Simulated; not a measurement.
# Timings for Lu2YO4: PBE and r²SCAN

The system is a crystal of composition Lu2YO4. A run at the r²SCAN level (7 atoms, 12×12×4 k mesh) finished in 71 s, on 1 thread of an Arm Neoverse V2. Every run below took under five minutes.

Cell: 7 atoms, space group P-3m1, edges of 3.700, 3.700 and 10.159 Å, angles of 90°, 90° and 120°, 17.20 Å³ per atom. Single points with forces and stress, computed with an electronic-structure code. Settings: no spin polarisation. Hardware for each run: 1 thread of an Arm Neoverse V2.
- PBE (plane waves to 420 eV with PAW; 6×6×2 mesh): 7.4 s; no gap, pressure 0.0 GPa, largest force 0.008 eV/Å
- r²SCAN (plane waves to 500 eV with PAW; 12×12×4 mesh): 71 s; no gap, pressure −2.5 GPa, largest force 0.246 eV/Å

No ratio is drawn from the two times, since the runs differ in settings.

The r²SCAN run was launched with `dft run input.yaml --threads 1 --pin off --max-ram 2560MiB --backend cpu --events-out ev --progress --plain --runs-dir out`.

Times are wall-clock times, each measured once on a host shared with other jobs, which makes it rough. The program was a development build of December 2026, and later builds may differ in speed. The results hold for the settings shown, and need not be converged.
